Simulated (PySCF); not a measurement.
C4H10NOS at 3 levels of theory: results, times and hardware

C4H10NOS (SMILES C[S+](C)CC(N)=O) has 17 atoms, and is taken here with a charge of +1 and with spin multiplicity 1. An NMR calculation at the PBE0/pcSseg-1 level (176 basis functions) finished in 17 s in PySCF, on 1 thread of an Arm Neoverse V2. Every run below took under a minute.

Neighbour distances include: C–S 1.81 to 1.83 Å, C–O 1.22 Å, C–N 1.33 Å, C–C 1.53 Å. NMR calculations, run with PySCF 2.14.0 (with in-house routines). Settings: density fitting. Each run used 1 thread of an Arm Neoverse V2.

Method    Basis                     Mean C shielding (ppm)  Mean H shielding (ppm)  HOMO–LUMO gap (eV)  Wall time  Notes
BLYP      pcSseg-1 (176 functions)  101.5                   28.08                   5.02                30 s       also field gradients
PBE0      pcSseg-1 (176 functions)  111.3                   27.81                   8.16                17 s       continuum solvent, methanol; also field gradients
mPW1PW91  6-311G** (194 functions)  115.7                   28.48                   7.64                22 s

No ratio to BLYP/pcSseg-1 is drawn for PBE0/pcSseg-1 or mPW1PW91/6-311G**, since the runs differ in settings.

Times are wall-clock times, each measured once on a host shared with other jobs, which makes it rough. Results belong to these settings; their convergence is not shown here.
